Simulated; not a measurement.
# What PBE and CCSD(T) cost for C2H7NSi

C2H7NSi has 11 atoms, and is taken here with a charge of +1 and with spin multiplicity 2. A run at the CCSD(T)/def2-SVP level (95 basis functions) finished in 1.9 min, on 1 thread of an Intel Xeon Platinum 8175M (Skylake).

Neighbour distances include: Si–N 1.72 Å, Si–C 1.83 to 1.86 Å, C–N 1.50 Å, Si–H 1.48 Å. Single points, computed with an electronic-structure code. Settings: def2-SVP (95 functions); unrestricted. Each run used 1 thread of an Intel Xeon Platinum 8175M (Skylake).

| Method | Energy (hartree) | Correlation energy (hartree) | Wall time | Notes |
| --- | --- | --- | --- | --- |
| PBE | −423.80290 | – | 18 s |  |
| revPBE | −424.03523 | – | 17 s |  |
| r²SCAN | −424.02360 | – | 28 s |  |
| HF | −422.68562 | – | 10 s |  |
| B3LYP | −424.15127 | – | 24 s |  |
| BHLYP | −424.04387 | – | 21 s |  |
| PBE0 | −423.84817 | – | 24 s |  |
| MP2 | −423.19262 | −0.50700 | 6.9 s | 8 frozen orbitals |
| CCSD(T) | −423.26871 | −0.58308 | 1.9 min | 8 frozen orbitals |

No ratio to PBE is drawn for the higher levels, because of different settings or searches for a lower state. MP2 gives 87 % of the correlation energy of CCSD(T).

The CCSD(T) run was launched with `dft run run.yaml --threads 1 --pin off --max-ram 2610MiB --events-out events.jsonl --progress --plain --runs-dir runs`.

Times are wall-clock times, each measured once on a host shared with other jobs, which makes it rough. The times of the program are those of a development build of December 2026. Unless noted, its times include a search for a lower state from other starts. The results hold for the settings shown, and need not be converged.
